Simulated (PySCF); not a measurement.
# Timings for H6O2F2: CAM-B3LYP and PBE0

H6O2F2 (SMILES F.F.O.O) has 10 atoms, and is taken here as neutral and with spin multiplicity 1. An NMR calculation at the PBE0/pcSseg-2 level (228 basis functions) finished in 20 s in PySCF, on 1 thread of an Arm Neoverse V2. Every run below took under a minute.

Neighbour distances: F–H 0.96 to 1.00 Å, O–H 0.96 to 0.99 Å. No bond of normal length joins H2O, H2O, HF and HF, which come within 1.43 Å. TDDFT calculation with polarisability, computed with PySCF 2.14.0 (with in-house routines). Settings: def2-SVPD (140 functions); density fitting. CAM-B3LYP (6 singlets and 2 triplets) took 13 s on 1 thread of an Arm Neoverse V2. Result: lowest singlet excitation 8.39 eV, HOMO–LUMO gap 12.17 eV.

The geometry is the same as above. NMR calculation with field gradients, computed with PySCF 2.14.0 (with in-house routines). Settings: pcSseg-2 (228 functions); density fitting. PBE0 took 20 s on 1 thread of an Arm Neoverse V2. Result: mean H shielding 24.29 ppm, HOMO–LUMO gap 9.87 eV.

Times are wall-clock times, each measured once on a host shared with other jobs, which makes it rough. The results hold for the settings shown, and need not be converged.
